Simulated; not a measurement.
The cost of calculations on BSiNH4F3

BSiNH4F3 has 10 atoms, and is taken here with a charge of +1 and with spin multiplicity 1. A run at the r²SCAN-D4/def2-SVP level (108 basis functions) finished in 1.9 s, on 2 threads of an Intel Xeon Platinum 8375C (Ice Lake). Every run below took under ten seconds.

Neighbour distances include: Si–F 1.56 to 1.93 Å, Si–N 1.66 Å, B–F 1.36 Å, N–H 1.01 Å. Single points, run with an electronic-structure code. Hardware for each run: 2 threads of an Intel Xeon Platinum 8375C (Ice Lake).

Method     Basis                     Energy (hartree)  HOMO–LUMO gap (eV)  Wall time  Notes
r²SCAN-D4  def2-SVP (108 functions)  −670.32437        6.25                1.9 s      no search from other starts
HF         STO-3G (38 functions)     −660.09143        –                   0.32 s

No cost ratio is given, since the runs differ in settings.

The r²SCAN-D4/def2-SVP run was launched with:
    dft run input.yaml --threads 2 --pin off --max-ram 4350MiB --events-out events.jsonl --progress --plain --runs-dir runs

Each time is the wall time of a single run on a shared host, where other jobs can slow it. The times of the program are those of a development build of December 2026. Unless noted, its times include a search for a lower state from other starts. The results hold for the settings shown, and need not be converged.
